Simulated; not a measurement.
# The cost of calculations on NaCd15S16

The system is a supercell of composition NaCd15S16. A run at the HSE06 level (32 atoms, 1×1×1 shifted k mesh) needed 47 s, on one NVIDIA H100 GPU and 2 threads of an AMD EPYC 7R13 (Zen 3), building on an earlier run. Every run below took under a minute.

Cell: 32 atoms, edges of 8.328, 8.328 and 13.535 Å, angles of 90°, 90° and 120°, 25.40 Å³ per atom. Single points with forces, computed with an electronic-structure code. Settings: a 1×1×1 shifted k mesh; spin-polarised; total moment held. Each one ran with one NVIDIA H100 GPU and 2 threads of an AMD EPYC 7R13 (Zen 3).

| Method | Basis | Gap (eV) | Largest force (eV/Å) | Net moment (μB) | Wall time | Notes |
| --- | --- | --- | --- | --- | --- | --- |
| PBE | PAW (an earlier set), 550 eV | 0.05 | 0.015 | 1.00 | 4.0 s |  |
| r²SCAN | PAW (an earlier set), 500 eV | 0.08 | 0.061 | 1.00 | 5.0 s |  |
| HSE06 | PAW (an earlier set), 420 eV | – | 0.264 | – | 47 s | started from an earlier run; also populations, field gradients and analysis of states |

No ratio to PBE is drawn for r²SCAN or HSE06, since the runs differ in settings. At one k point in this cell, the results of HSE06 may be off.

Times are wall-clock times, each measured once on a shared host, where other jobs can slow it. Other jobs may have used the GPU too. The times of the program are those of a development build of December 2026. With spin, its times can include a search for a lower state. Gaps lie between the cell's highest filled and lowest empty level on the k mesh. The 1×1×1 mesh is coarse, and a denser one would cost more. Results belong to these settings; their convergence is not shown here.
